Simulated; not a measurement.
# The cost of calculations on C3H12Al2O3

C3H12Al2O3 has 20 atoms, and is taken here as neutral and with spin multiplicity 1. A run at the CCSD(T)/def2-TZVPP level needed 34 s, on one NVIDIA H100 GPU and 4 threads of an AMD EPYC 7R13 (Zen 3). Every run below took under a minute.

Neighbour distances include: Al–Al 2.72 Å, Al–O 1.71 to 1.87 Å, Al–C 1.95 to 2.15 Å, O–H 0.96 Å. Single points, run with an electronic-structure code. Settings: def2-TZVPP. Each one ran with one NVIDIA H100 GPU and 4 threads of an AMD EPYC 7R13 (Zen 3).

| Method | Energy (hartree) | Dipole (D) | Wall time | Notes |
| --- | --- | --- | --- | --- |
| PBE-D4 | −831.80894 | 2.30 | 3.3 s | also forces |
| r²SCAN-D4 | −832.26312 | 2.36 | 3.0 s | also forces |
| B3LYP-D4 | −832.57310 | 2.41 | 3.0 s | also forces |
| PBE0-D4 | −831.88071 | 2.43 | 3.3 s | also forces |
| ωB97M-V | −832.31938 | 2.42 | 5.0 s | also forces |
| B2PLYP | −831.99754 | – | 3.9 s |  |
| MP2 | −830.86819 | – | 2.6 s |  |
| CCSD(T) | −830.97872 | – | 34 s |  |

No ratio to PBE-D4 is drawn for the higher levels, because of different settings or a GPU on a shared host.

Times are wall-clock times, each measured once on a shared host, where other jobs can slow it. Other jobs may have used the GPU too. The program was a development build of December 2026, and later builds may differ in speed. Unless noted, its times include a search for a lower state from other starts. Results belong to these settings; their convergence is not shown here.
